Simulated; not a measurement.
# PoSe at 3 levels of theory: results, times and hardware

The system is a periodic cell of composition PoSe. A run at the HSE06 level (2 atoms, 6×6×6 k mesh) needed 84 s, on 2 threads of an Intel Xeon 6975P-C (Granite Rapids).

Cell: 2 atoms, edges of 4.397 Å, angles of 59.4°, 29.66 Å³ per atom. Single points with forces, stress, populations and fields on a grid, run with an electronic-structure code. Settings: plane waves to 600 eV with PAW; no spin polarisation. Each one ran with 2 threads of an Intel Xeon 6975P-C (Granite Rapids).

| Method | k mesh | Gap (eV) | Pressure (GPa) | Wall time | Notes |
| --- | --- | --- | --- | --- | --- |
| PBE | 10×10×10 | none | 0.0 | 19 s | also bands on a path, DOS and Bader charges |
| r²SCAN | 10×10×10 | none | −0.8 | 9.0 s |  |
| HSE06 | 6×6×6 | none | −2.3 | 84 s |  |

No ratio to PBE is drawn for r²SCAN or HSE06, since the runs differ in settings.

Starting cell: 2 atoms, edges of 4.477 Å, angles of 59.4°, 31.30 Å³ per atom. Relaxation at fixed volume, run with an electronic-structure code. Settings: plane waves to 600 eV with PAW; a 10×10×10 k mesh; no spin polarisation. r²SCAN took 25 s on 2 threads of an Intel Xeon 6975P-C (Granite Rapids). Result: no gap.

The HSE06 run was launched with `dft run input.yaml --threads 2 --pin off --max-ram 3072MiB --backend cpu --events-out ev --progress --plain --runs-dir out`.

Each time is the wall time of a single run on a shared host, where other jobs can slow it. The times of the program are those of a development build of December 2026. Results belong to these settings; their convergence is not shown here.
